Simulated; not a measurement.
# Timings for C5Si4: PBE, CCSD(T) and more

C5Si4 has 9 atoms, and is taken here as neutral and with spin multiplicity 1. A run at the CCSD(T)/def2-SVP level (142 basis functions) took 16 s, on 4 threads of an Intel Xeon Platinum 8488C (Sapphire Rapids), building on an earlier run. Every run below took under a minute.

Neighbour distances: Si–Si 2.30 to 2.60 Å, Si–C 1.69 to 2.09 Å, C–C 1.29 to 1.43 Å. Single points, computed with an electronic-structure code. Settings: no search from other starts; started from an earlier run. Each one ran with 4 threads of an Intel Xeon Platinum 8488C (Sapphire Rapids).

| Method | Basis | Energy (hartree) | Correlation energy (hartree) | HOMO–LUMO gap (eV) | Dipole (D) | Wall time | Notes |
| --- | --- | --- | --- | --- | --- | --- | --- |
| PBE-D4 | def2-TZVP (303 functions) | −1347.54980 | – | 1.50 | 0.87 | 4.9 s | also forces |
| r²SCAN-D4 | def2-TZVP (303 functions) | −1348.12168 | – | 1.71 | – | 7.5 s |  |
| HF | def2-TZVP (303 functions) | −1344.83294 | – | 7.30 | – | 6.0 s |  |
| HSE06-D4 | def2-TZVP (303 functions) | −1347.59666 | – | 2.34 | – | 9.0 s |  |
| PBE0-D4 | def2-TZVP (303 functions) | −1347.63057 | – | 3.07 | – | 8.5 s |  |
| CCSD(T) | def2-SVP (142 functions) | −1345.29042 | −1.07345 | – | – | 16 s | 25 frozen orbitals |

No ratio to PBE-D4/def2-TZVP is drawn for the higher levels, since the runs differ in settings.

The CCSD(T)/def2-SVP run was launched with `dft run in.yaml --threads 4 --pin off --events-out ev --progress --plain --max-ram 4787MiB`.

Each time is the wall time of a single run on a host shared with other jobs, which makes it rough. The program was a development build of December 2026, and later builds may differ in speed. The results hold for the settings shown, and need not be converged.
